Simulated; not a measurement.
InNH4S: results and run times by method

InNH4S (SMILES [NH]1[SH+][InH2-]1) has 7 atoms, and is taken here as neutral and with spin multiplicity 1. A run at the CCSD(T)/def2-TZVP level (142 basis functions) finished in 72 s, on 1 thread of an Intel Xeon at 2.5 GHz (Skylake/Cascade Lake). Every run below took under five minutes.

Neighbour distances include: In–S 2.65 Å, In–N 2.05 Å, N–S 1.71 Å, In–H 1.68 to 1.70 Å. Single points, computed with an electronic-structure code. Each one ran with 1 thread of an Intel Xeon at 2.5 GHz (Skylake/Cascade Lake).

Method     Basis                    Energy (hartree)  Wall time  Notes
r²SCAN-D4  def2-SVP (78 functions)  −645.26302        4.8 s      no search from other starts; core potential
HF         STO-3G (45 functions)    −6132.08533       2.2 s

No ratio is drawn from the two times, since the runs differ in settings.

Another geometry was used too. Neighbour distances include: In–S 2.91 Å, In–N 2.15 Å, N–S 1.75 Å, In–H 1.73 to 1.75 Å. Single point, computed with an electronic-structure code. Settings: def2-TZVP (142 functions); core potential. CCSD(T) (10 frozen orbitals) took 72 s on 1 thread of an Intel Xeon at 2.5 GHz (Skylake/Cascade Lake). Result: energy −644.22883 hartree, correlation energy −0.72900 hartree.

The CCSD(T)/def2-TZVP run was launched with:
    dft run input.yaml --threads 1 --pin off --max-ram 2610MiB --events-out events.jsonl --progress --plain --runs-dir runs

Each time is the wall time of a single run on a shared host, where other jobs can slow it. The program was a development build of December 2026, and later builds may differ in speed. Unless noted, its times include a search for a lower state from other starts. The results hold for the settings shown, and need not be converged.
